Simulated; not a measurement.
The cost of calculations on CH5BSi

CH5BSi (SMILES [BH+][CH][SiH3]) has 8 atoms, and is taken here with a charge of +1 and with spin multiplicity 2. A run at the r²SCAN-D4/def2-SVP level (71 basis functions) finished in 1.9 s, on 1 thread of an Intel Xeon 6975P-C (Granite Rapids). Every run below took under ten seconds.

Neighbour distances include: Si–C 1.93 Å, B–C 1.41 Å, Si–H 1.46 to 1.48 Å, C–H 1.08 Å. Single points, run with an electronic-structure code. Settings: unrestricted. Each run used 1 thread of an Intel Xeon 6975P-C (Granite Rapids).

Method     Basis                    Energy (hartree)  Wall time  Notes
r²SCAN-D4  def2-SVP (71 functions)  −354.84370        1.9 s      no search from other starts
HF         STO-3G (24 functions)    −349.99860        0.12 s

No ratio is drawn from the two times, since the runs differ in settings.

The r²SCAN-D4/def2-SVP run was launched with:
    dft run input.yaml --threads 1 --pin off --max-ram 2610MiB --events-out events.jsonl --progress --plain --runs-dir runs

Each time is the wall time of a single run on a host shared with other jobs, which makes it rough. The program was a development build of December 2026, and later builds may differ in speed. Unless noted, its times include a search for a lower state from other starts. Results belong to these settings; their convergence is not shown here.
